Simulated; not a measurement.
# BGeH3 at 11 levels of theory: results, times and hardware

BGeH3 has 5 atoms, and is taken here as neutral and with spin multiplicity 1. A run at the CCSDT(Q)/cc-pVTZ level (115 basis functions) took 25 s, on one NVIDIA H100 GPU and 2 threads of an AMD EPYC 7R13 (Zen 3). Every run below took under a minute.

Neighbour distances: B–Ge 2.04 Å, Ge–H 1.54 Å. Single points, computed with an electronic-structure code.

| Method | Basis | Energy (hartree) | Correlation energy (hartree) | Dipole (D) | Wall time | Hardware | Notes |
| --- | --- | --- | --- | --- | --- | --- | --- |
| PBE | cc-pVTZ (115 functions) | −2103.16060 | – | – | 24 s | 1 thread, AMD EPYC 7R13 (Zen 3) | unrestricted |
| r²SCAN | cc-pVTZ (115 functions) | −2103.50007 | – | 1.23 | 48 s | 1 thread, AMD EPYC 7R13 (Zen 3) | unrestricted; also forces |
| HF | cc-pVTZ (115 functions) | −2101.69851 | – | – | 11 s | 1 thread, AMD EPYC 7R13 (Zen 3) | unrestricted |
| B3LYP | cc-pVTZ (115 functions) | −2103.58539 | – | – | 19 s | 1 thread, AMD EPYC 7R13 (Zen 3) | unrestricted |
| BHLYP | cc-pVTZ (115 functions) | −2103.49910 | – | – | 20 s | 1 thread, AMD EPYC 7R13 (Zen 3) | unrestricted |
| PBE0 | cc-pVTZ (115 functions) | −2103.22559 | – | 1.36 | 16 s | 1 thread, AMD EPYC 7R13 (Zen 3) | unrestricted; also forces |
| B2PLYP | cc-pVTZ (115 functions) | −2103.08258 | – | – | 21 s | 1 thread, AMD EPYC 7R13 (Zen 3) | 15 frozen orbitals; unrestricted |
| MP2 | def2-SVPD (82 functions) | −2101.51420 | −0.15948 | – | 1.2 s | 1 thread, Arm Neoverse V1 | 15 frozen orbitals |
| RPA@PBE | cc-pVTZ (115 functions) | −2102.05916 | −0.40022 | – | 33 s | 1 thread, AMD EPYC 7R13 (Zen 3) | 15 frozen orbitals; unrestricted |
| CCSD(T) | cc-pVTZ (115 functions) | −2101.92717 | −0.24173 | – | 18 s | 1 thread, AMD EPYC 7R13 (Zen 3) | 15 frozen orbitals; also forces |
| CCSDT(Q) | cc-pVDZ (56 functions) | −2101.81705 | −0.20829 | – | 8.5 s | 1 thread, Arm Neoverse V1 | 15 frozen orbitals |
| CCSDT(Q) | cc-pVTZ (115 functions) | −2101.92884 | −0.24340 | – | 25 s | 1 × NVIDIA H100 + 2 threads, AMD EPYC 7R13 (Zen 3) | 15 frozen orbitals |

No ratio to PBE/cc-pVTZ is drawn for the higher levels, because of different hardware or settings or searches for a lower state. ⟨S²⟩ of the unrestricted determinant reaches 0.68, against 0.00 for a pure spin state. CCSDT(Q)/cc-pVTZ lies 1.67 millihartree below CCSD(T)/cc-pVTZ. A busy host probably lengthened the run of CCSDT(Q)/cc-pVTZ.

The CCSDT(Q)/cc-pVTZ run was launched with `dft run in.yaml --threads 2 --pin off --events-out ev --progress --plain --max-ram 24576MiB --backend cuda --devices 0, --max-vram 18GiB`.

Times are wall-clock times, each measured once on a host shared with other jobs, which makes it rough. Other jobs may have used the GPU too. The program was a development build of December 2026, and later builds may differ in speed. Unless noted, its times include a search for a lower state from other starts. The results hold for the settings shown, and need not be converged.
